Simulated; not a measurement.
Timings for B2N2: PBE, CCSD(T) and more

B2N2 has 4 atoms, and is taken here as neutral and with spin multiplicity 3, which need not be its ground state. A run at the CCSD(T)/def2-TZVPP level (124 basis functions) took 6.5 s, on 4 threads of an Arm Neoverse V1, building on an earlier run. Every run below took under ten seconds.

Neighbour distances: B–N 1.43 Å, B–B 1.59 Å. Single points, computed with an electronic-structure code. Settings: unrestricted; no search from other starts; started from an earlier run. Hardware for each run: 4 threads of an Arm Neoverse V1.

Method     Basis                       Energy (hartree)  Correlation energy (hartree)  Wall time  Notes
BLYP-D4    def2-TZVP (124 functions)   −159.10497        –                             0.80 s
PBE-D4     def2-TZVP (124 functions)   −158.93887        –                             0.80 s
r²SCAN-D4  def2-TZVP (124 functions)   −159.05035        –                             1.7 s
LC-ωPBE    def2-TZVP (124 functions)   −158.98933        –                             1.1 s
ωB97M-V    def2-TZVP (124 functions)   −159.08124        –                             2.7 s
ωB97X-V    def2-TZVP (124 functions)   −159.07064        –                             2.6 s
MP2        def2-TZVP (124 functions)   −158.72713        −0.51731                      0.60 s     4 frozen orbitals
RPA@PBE    def2-TZVP (124 functions)   −159.01545        −0.84943                      1.2 s      4 frozen orbitals
CCSD(T)    def2-TZVPP (124 functions)  −158.77807        −0.56825                      6.5 s      4 frozen orbitals

No ratio to PBE-D4/def2-TZVP is drawn for the higher levels, because of different settings or a start from an earlier run. ⟨S²⟩ of the unrestricted determinant reaches 2.16, against 2.00 for a pure spin state.

The CCSD(T)/def2-TZVPP run was launched with:
    dft run in.yaml --threads 4 --pin off --events-out ev --progress --plain --max-ram 3916MiB

Each time is the wall time of a single run on a shared host, where other jobs can slow it. The times of the program are those of a development build of December 2026. The results hold for the settings shown, and need not be converged.
